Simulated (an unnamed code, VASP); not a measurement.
# How long does HSE06 take for B2AsN?

The system is a crystal of composition B2AsN. A run at the HSE06 level (8 atoms, 6×4×4 k mesh) needed 1.7 min in the unnamed code, on 4 threads of an Arm Neoverse V1.

Cell: 8 atoms, space group Pmn2_1, edges of 3.017, 6.047 and 4.155 Å, angles of 90°, 9.48 Å³ per atom. Single points with forces, stress and bands on a path, computed with the unnamed code. Settings: no spin polarisation. Each run used 4 threads of an Arm Neoverse V1.
- PBE (plane waves to 420 eV with PAW; 8×4×6 mesh): 7.8 s; gap 0.16 eV, pressure 2.5 GPa, largest force 0.217 eV/Å
- r²SCAN (plane waves to 500 eV with PAW; 8×4×6 mesh): 10 s; gap 0.38 eV, pressure 0.0 GPa, largest force 0.005 eV/Å
- HSE06 (plane waves to 420 eV with PAW; 6×4×4 mesh; also fields on a grid): 1.7 min; gap 0.87 eV, pressure −2.7 GPa, largest force 0.172 eV/Å
- PBE0 (plane waves to 420 eV with PAW; 6×4×4 mesh; also fields on a grid): 1.8 min; gap 1.58 eV, pressure −2.7 GPa, largest force 0.165 eV/Å

No ratio to PBE is drawn for r²SCAN, HSE06 or PBE0, since the runs differ in settings.

Starting cell: 8 atoms, space group Pmn2_1, edges of 3.022, 6.078 and 4.168 Å, angles of 90°, 9.57 Å³ per atom. Relaxation of cell and atoms, computed with VASP 6.6.1. Settings: plane waves to 660 eV with PAW (As, B, N); an 8×4×6 k mesh; no spin polarisation; r²SCAN. Result: relaxed volume 9.50 Å³/atom, gap 0.36 eV.

The HSE06 run was launched with `dft run input.yaml --threads 4 --pin off --max-ram 6451MiB --backend cpu --events-out ev --progress --plain --runs-dir out`.

Times are wall-clock times, each measured once on a shared host, where other jobs can slow it. The times of the unnamed code are those of a development build of December 2026. Gaps are read on the k mesh, which can miss the band edges. Results belong to these settings; their convergence is not shown here.
